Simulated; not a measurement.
# The cost of calculations on Ga47O72

The system is a supercell of composition Ga47O72 with a charge of −2 per cell. A run at the HSE06 level (119 atoms, 1×1×1 shifted k mesh) took 3.3 min, on one NVIDIA GB300 GPU and 8 threads of an Arm Neoverse V2.

Cell: 119 atoms, edges of 12.277, 9.142 and 11.621 Å, angles of 90°, 103.7° and 90°, 10.65 Å³ per atom. Single points with forces, populations and analysis of states, computed with an electronic-structure code. Settings: a 1×1×1 shifted k mesh; spin-polarised; symmetry off.
- LDA (plane waves to 420 eV with PAW): 10 s on one NVIDIA H100 GPU and 4 threads of an AMD EPYC 7R13 (Zen 3); gap 0.11 eV, largest force 0.366 eV/Å, net moment 1.00 μB
- PBE (plane waves to 420 eV with PAW): 11 s on one NVIDIA H100 GPU and 4 threads of an AMD EPYC 7R13 (Zen 3); gap 0.12 eV, largest force 0.299 eV/Å, net moment 1.00 μB
- r²SCAN (plane waves to 500 eV with PAW): 22 s on one NVIDIA H100 GPU and 4 threads of an AMD EPYC 7R13 (Zen 3); gap 0.15 eV, largest force 0.288 eV/Å, net moment 1.00 μB
- HSE06 (plane waves to 420 eV with PAW): 3.3 min on one NVIDIA GB300 GPU and 8 threads of an Arm Neoverse V2; gap 0.74 eV, largest force 1.290 eV/Å, net moment 1.00 μB
- PBE0 (plane waves to 420 eV with PAW): 4.3 min on one NVIDIA H100 GPU and 4 threads of an AMD EPYC 7R13 (Zen 3); gap 1.49 eV, largest force 1.405 eV/Å, net moment 1.00 μB

No ratio to PBE is drawn for r²SCAN, HSE06 or PBE0, because of different hardware or settings or searches for a lower state. The gap is 0.62 eV wider with HSE06 than with PBE.

The HSE06 run was launched with `dft run in.yaml --threads 8 --pin off --max-ram 118750MiB --runs-dir r --events-out ev --progress --plain --backend cuda --devices 0,`.

Each time is the wall time of a single run on a host shared with other jobs, which makes it rough. Other jobs may have used the GPU too. The times of the program are those of a development build of December 2026. With spin, its times can include a search for a lower state. Gaps lie between the cell's highest filled and lowest empty level on the k mesh. Results belong to these settings; their convergence is not shown here.
